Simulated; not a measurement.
# Si3H4Te: results and run times by method

Si3H4Te (SMILES [SiH]#[Te]#[Si][SiH3]) has 8 atoms, and is taken here as neutral and with spin multiplicity 1. A run at the r²SCAN-D4/def2-SVP level (100 basis functions) took 1.1 s, on 2 threads of an Intel Xeon 6975P-C (Granite Rapids). Every run below took under ten seconds.

Neighbour distances: Si–Te 2.50 to 2.53 Å, Si–Si 2.29 Å, Si–H 1.47 to 1.50 Å. Single points, run with an electronic-structure code. Each one ran with 2 threads of an Intel Xeon 6975P-C (Granite Rapids).
- r²SCAN-D4 (def2-SVP, 100 functions; no search from other starts; core potential): 1.1 s; energy −1138.57810 hartree, HOMO–LUMO gap 1.03 eV
- HF (STO-3G, 58 functions): 0.38 s; energy −7406.22322 hartree

No cost ratio is given, since the runs differ in settings.

The r²SCAN-D4/def2-SVP run was launched with `dft run input.yaml --threads 2 --pin off --max-ram 4350MiB --events-out events.jsonl --progress --plain --runs-dir runs`.

Each time is the wall time of a single run on a shared host, where other jobs can slow it. The program was a development build of December 2026, and later builds may differ in speed. Unless noted, its times include a search for a lower state from other starts. The results hold for the settings shown, and need not be converged.
